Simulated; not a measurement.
# Timings for CH4F2SSi: LDA, CCSD(T) and more

CH4F2SSi (SMILES CS[SiH](F)F) has 9 atoms, and is taken here as neutral and with spin multiplicity 1. A run at the CCSD(T)/def2-TZVPP level (233 basis functions) took 1.7 min, on 4 threads of an AMD EPYC 7R43 (Zen 3).

Neighbour distances include: Si–S 2.09 Å, Si–F 1.59 Å, C–S 1.82 Å, Si–H 1.47 Å. Single points, run with an electronic-structure code. Hardware for each run: 4 threads of an AMD EPYC 7R43 (Zen 3).

| Method | Basis | Energy (hartree) | Correlation energy (hartree) | HOMO–LUMO gap (eV) | Dipole (D) | Wall time | Notes |
| --- | --- | --- | --- | --- | --- | --- | --- |
| LDA | def2-TZVPP (233 functions) | −923.99741 | – | 5.09 | – | 1.3 s |  |
| revPBE-D4 | def2-TZVPP (233 functions) | −927.97784 | – | 5.25 | – | 1.9 s |  |
| B97M-V | def2-TZVPP (233 functions) | −927.93275 | – | 5.80 | – | 7.0 s |  |
| r²SCAN-D4 | def2-TZVPP (233 functions) | −928.02305 | – | 5.79 | 1.32 | 4.0 s | also forces |
| HSE06-D4 | def2-TZVPP (233 functions) | −927.65858 | – | 6.62 | – | 3.2 s |  |
| LC-ωPBE | def2-TZVPP (233 functions) | −927.84172 | – | 12.46 | – | 2.2 s |  |
| PBE0-D4 | def2-TZVPP (233 functions) | −927.68339 | – | 7.41 | – | 2.7 s |  |
| PBE-QIDH | def2-TZVPP (233 functions) | −927.48378 | – | – | – | 4.9 s | 13 frozen orbitals |
| MP2 | aug-cc-pVDZ (159 functions) | −926.52117 | −0.79756 | – | – | 6.0 s | 13 frozen orbitals; also forces |
| RPA@PBE | def2-TZVPP (233 functions) | −927.31377 | −1.53885 | – | – | 4.5 s | 13 frozen orbitals |
| CCSD(T) | def2-TZVPP (233 functions) | −926.87747 | −1.03679 | – | – | 1.7 min | 13 frozen orbitals |

With matching settings and hardware, PBE-QIDH/def2-TZVPP took about 3.9 times as long as LDA/def2-TZVPP, RPA@PBE/def2-TZVPP about 3.6 times and CCSD(T)/def2-TZVPP about 83 times. No ratio to LDA/def2-TZVPP is drawn for r²SCAN-D4/def2-TZVPP or MP2/aug-cc-pVDZ, since the runs differ in settings.

The CCSD(T)/def2-TZVPP run was launched with `dft run in.yaml --threads 4 --pin off --events-out ev --progress --plain --max-ram 10444MiB`.

Times are wall-clock times, each measured once on a shared host, where other jobs can slow it. The program was a development build of December 2026, and later builds may differ in speed. Unless noted, its times include a search for a lower state from other starts. The results hold for the settings shown, and need not be converged.
